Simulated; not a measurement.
# What PBE and r²SCAN cost for ScHg3

The system is a crystal of composition ScHg3. A relaxation of cell and atoms at the r²SCAN level (4 atoms, 12×12×12 k mesh) finished in 89 s, on 1 thread of a virtual AMD Turin (Zen 5). Every run below took under five minutes.

Starting cell: 4 atoms, space group Fm-3m, edges of 5.021 Å, angles of 60°, 22.37 Å³ per atom. Relaxations of cell and atoms, run with an electronic-structure code. Settings: a 12×12×12 k mesh; no spin polarisation.

| Method | Basis | Relaxed volume (Å³/atom) | Gap (eV) | Wall time | Hardware |
| --- | --- | --- | --- | --- | --- |
| PBE | PAW, 420 eV | 22.02 | none | 24 s | 1 thread, Intel Xeon 6975P-C (Granite Rapids) |
| r²SCAN | PAW, 500 eV | 21.29 | none | 89 s | 1 thread, virtual AMD Turin (Zen 5) |

No cost ratio is given, since the runs differ in hardware and settings.

The r²SCAN run was launched with `dft run input.yaml --threads 1 --pin off --max-ram 3072MiB --backend cpu --events-out ev --progress --plain --runs-dir out`.

Each time is the wall time of a single run on a shared host, where other jobs can slow it. The program was a development build of December 2026, and later builds may differ in speed. The results hold for the settings shown, and need not be converged.
